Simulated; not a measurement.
# EuAu5Cd at 3 levels of theory: results, times and hardware

The system is a periodic cell of composition EuAu5Cd. A relaxation of cell and atoms at the r²SCAN level (7 atoms, 8×8×6 k mesh) finished in 15 min, on 8 threads of an Arm Neoverse V1.

Starting cell: 7 atoms, edges of 5.816, 5.816 and 5.804 Å, angles of 102.7°, 102.7° and 123.7°, 20.62 Å³ per atom. Relaxations of cell and atoms, run with an electronic-structure code. Further output: populations. Settings: an 8×8×6 k mesh; spin-polarised.
- PBE (plane waves to 420 eV with PAW; also fields on a grid): 6.1 min on 8 threads of an Arm Neoverse V2; relaxed volume 20.85 Å³/atom, no gap, net moment 6.94 μB
- PBEsol (plane waves to 420 eV with PAW; also fields on a grid): 7.6 min on 8 threads of an Arm Neoverse V2; relaxed volume 19.61 Å³/atom, no gap, net moment 6.90 μB
- r²SCAN (plane waves to 500 eV with PAW): 15 min on 8 threads of an Arm Neoverse V1; relaxed volume 20.32 Å³/atom, no gap, net moment 7.00 μB

No ratio to PBE is drawn for r²SCAN, since the runs differ in hardware and settings.

The r²SCAN run was launched with `dft run input.yaml --threads 8 --pin off --max-ram 14336MiB --backend cpu --events-out ev --progress --plain --runs-dir out`.

Times are wall-clock times, each measured once on a shared host, where other jobs can slow it. The times of the program are those of a development build of December 2026. Some runs may not have reached the lowest state. The results hold for the settings shown, and need not be converged.
